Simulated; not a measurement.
# The cost of calculations on Si2P

The system is a crystal of composition Si2P. A run at the r²SCAN level (6 atoms, 12×12×12 k mesh) took 39 s, on 1 thread of an Intel Xeon Platinum 8488C (Sapphire Rapids). Every run below took under five minutes.

Cell: 6 atoms, space group R-3m, edges of 12.073 Å, angles of 17.4°, 22.90 Å³ per atom. Single points with forces and stress, run with an electronic-structure code. Settings: a 12×12×12 k mesh; no spin polarisation. Each run used 1 thread of an Intel Xeon Platinum 8488C (Sapphire Rapids).

| Method | Basis | Gap (eV) | Pressure (GPa) | Largest force (eV/Å) | Wall time | Notes |
| --- | --- | --- | --- | --- | --- | --- |
| PBE | PAW, 420 eV | 0.79 | 0.0 | 0.003 | 2.6 min | also bands on a path, DOS, Bader charges, populations and fields on a grid |
| r²SCAN | PAW, 500 eV | 1.04 | −1.4 | 0.206 | 39 s |  |

No cost ratio is given, since the runs differ in settings.

The r²SCAN run was launched with `dft run input.yaml --threads 1 --pin off --max-ram 2560MiB --backend cpu --events-out ev --progress --plain --runs-dir out`.

Each time is the wall time of a single run on a host shared with other jobs, which makes it rough. The times of the program are those of a development build of December 2026. Gaps are read on the k mesh, which can miss the band edges. Results belong to these settings; their convergence is not shown here.
